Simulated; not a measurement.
# CH3BeClGe: results and run times by method

CH3BeClGe (SMILES [Cl][Be][CH2][GeH]) has 7 atoms, and is taken here as neutral and with spin multiplicity 3, which need not be its ground state. A run at the PBE0/def2-TZVPD level (186 basis functions) needed 9.0 s, on 2 threads of an Arm Neoverse V2.

Neighbour distances include: Ge–C 1.99 Å, Be–Cl 1.82 Å, Be–C 1.67 Å, Ge–H 1.62 Å. Single point, run with an electronic-structure code. Settings: def2-TZVPD (186 functions); unrestricted. PBE0 took 9.0 s on 2 threads of an Arm Neoverse V2. Result: energy −2591.38084 hartree.

Another geometry was used too. Neighbour distances include: Ge–C 2.01 Å, Be–Cl 1.76 Å, Be–C 1.70 Å, Ge–H 1.63 Å. Single point, computed with an electronic-structure code. Settings: def2-SVP (88 functions); unrestricted; no search from other starts. r²SCAN-D4 took 3.3 s on 2 threads of an Arm Neoverse V2. Result: energy −2591.32486 hartree.

The PBE0/def2-TZVPD run was launched with `dft run input.yaml --threads 2 --pin off --max-ram 4350MiB --events-out events.jsonl --progress --plain --runs-dir runs`.

Each time is the wall time of a single run on a shared host, where other jobs can slow it. The times of the program are those of a development build of December 2026. Unless noted, its times include a search for a lower state from other starts. The results hold for the settings shown, and need not be converged.
